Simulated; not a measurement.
# Timings for Ca31CuO32: PBE, HSE06 and more

The system is a supercell of composition Ca31CuO32 with a charge of +1 per cell. A run at the HSE06 level (64 atoms, 1×1×1 shifted k mesh) needed 26 s, on one NVIDIA GB200 GPU and 8 threads of an Arm Neoverse V2.

Cell: 64 atoms, edges of 9.535 Å, angles of 90°, 13.55 Å³ per atom. Single points with forces, populations and analysis of states, computed with an electronic-structure code. Settings: a 1×1×1 shifted k mesh; spin-polarised; symmetry off.

| Method | Basis | Gap (eV) | Largest force (eV/Å) | Net moment (μB) | Wall time | Hardware |
| --- | --- | --- | --- | --- | --- | --- |
| PBE | PAW, 420 eV | 0.68 | 0.084 | 2.00 | 15 s | 1 × NVIDIA H100 + 2 threads, AMD EPYC 7R13 (Zen 3) |
| r²SCAN | PAW, 500 eV | 0.98 | 0.109 | 2.00 | 18 s | 1 × NVIDIA H100 + 2 threads, AMD EPYC 7R13 (Zen 3) |
| HSE06 | PAW, 420 eV | 2.08 | 0.203 | 2.00 | 26 s | 1 × NVIDIA GB200 + 8 threads, Arm Neoverse V2 |

No ratio to PBE is drawn for r²SCAN or HSE06, since the runs differ in hardware or settings. From PBE to HSE06 the gap goes from 0.68 to 2.08 eV.

The HSE06 run was launched with `dft run in.yaml --threads 8 --pin off --max-ram 118750MiB --runs-dir r --events-out ev --progress --plain --backend cuda --devices 0, --max-vram 170GiB`.

Times are wall-clock times, each measured once on a host shared with other jobs, which makes it rough. Other jobs may have used the GPU too. The program was a development build of December 2026, and later builds may differ in speed. With spin, its times can include a search for a lower state. Gaps lie between the cell's highest filled and lowest empty level on the k mesh. Results belong to these settings; their convergence is not shown here.
